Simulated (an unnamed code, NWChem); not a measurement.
How long does CCSD(T) take for C3H2ClF3?

C3H2ClF3 (SMILES FC(Cl)=CC(F)F) has 9 atoms, and is taken here as neutral and with spin multiplicity 1. A run at the CCSD(T)/def2-TZVPP level (256 basis functions) finished in 4.6 min in the unnamed code, on 4 threads of an Arm Neoverse V2.

Neighbour distances: C–Cl 1.70 Å, C–F 1.32 to 1.36 Å, C–C 1.32 to 1.48 Å, C–H 1.08 to 1.09 Å. Single points, computed with the unnamed code. Each one ran with 4 threads of an Arm Neoverse V2.

Method     Basis                       Energy (hartree)  Correlation energy (hartree)  HOMO–LUMO gap (eV)  Dipole (D)  Wall time  Notes
PBE-D4     def2-TZVPP (256 functions)  −874.81082        –                             5.12                1.38        2.1 s      also forces
r²SCAN-D4  def2-TZVPP (256 functions)  −875.19774        –                             5.56                1.39        4.1 s      also forces
B3LYP-D4   def2-TZVPP (256 functions)  −875.43857        –                             6.91                1.46        4.1 s      also forces
PBE0-D4    def2-TZVPP (256 functions)  −874.84816        –                             7.38                –           2.7 s
ωB97X-V    def2-TZVPP (256 functions)  −875.21186        –                             11.99               –           7.0 s
B2PLYP     def2-TZVPP (256 functions)  −875.02467        –                             –                   –           5.0 s      11 frozen orbitals
MP2        def2-QZVPP (472 functions)  −874.29450        −1.52597                      –                   –           22 s       11 frozen orbitals
CCSD(T)    def2-TZVPP (256 functions)  −874.22445        −1.48635                      –                   –           4.6 min    11 frozen orbitals

At the same numerical settings on the same kind of machine, r²SCAN-D4/def2-TZVPP took about 2.0 times as long as PBE-D4/def2-TZVPP, and B3LYP-D4/def2-TZVPP about 2.0 times. No ratio to PBE-D4/def2-TZVPP is drawn for the other higher levels, since the runs differ in settings.

Neighbour distances: C–Cl 1.70 Å, C–F 1.32 to 1.36 Å, C–C 1.32 to 1.48 Å, C–H 1.08 to 1.09 Å. Single points, computed with NWChem 7.3.0. Each one ran with 1 thread of an Intel Xeon Platinum 8488C (Sapphire Rapids).

Method   Basis                    Energy (hartree)  Correlation energy (hartree)  HOMO–LUMO gap (eV)  Dipole (D)  Notes
BLYP     6-31G** (112 functions)  −875.09822        –                             5.23                1.00        also forces
B3LYP    6-31G* (113 functions)   −875.19685        –                             7.08                1.09        Cartesian functions; also forces
CCSD(T)  3-21G (71 functions)     −868.78316        −0.70117                      –                   –           11 frozen orbitals

No ratio to BLYP/6-31G** is drawn for B3LYP/6-31G* or CCSD(T)/3-21G, since the runs differ in settings.

The CCSD(T)/def2-TZVPP run was launched with:
    dft run in.yaml --threads 4 --pin off --events-out ev --progress --plain --max-ram 10444MiB

Each time is the wall time of a single run on a shared host, where other jobs can slow it. The unnamed code was a development build of December 2026, and later builds may differ in speed. Unless noted, its times include a search for a lower state from other starts. The results hold for the settings shown, and need not be converged.
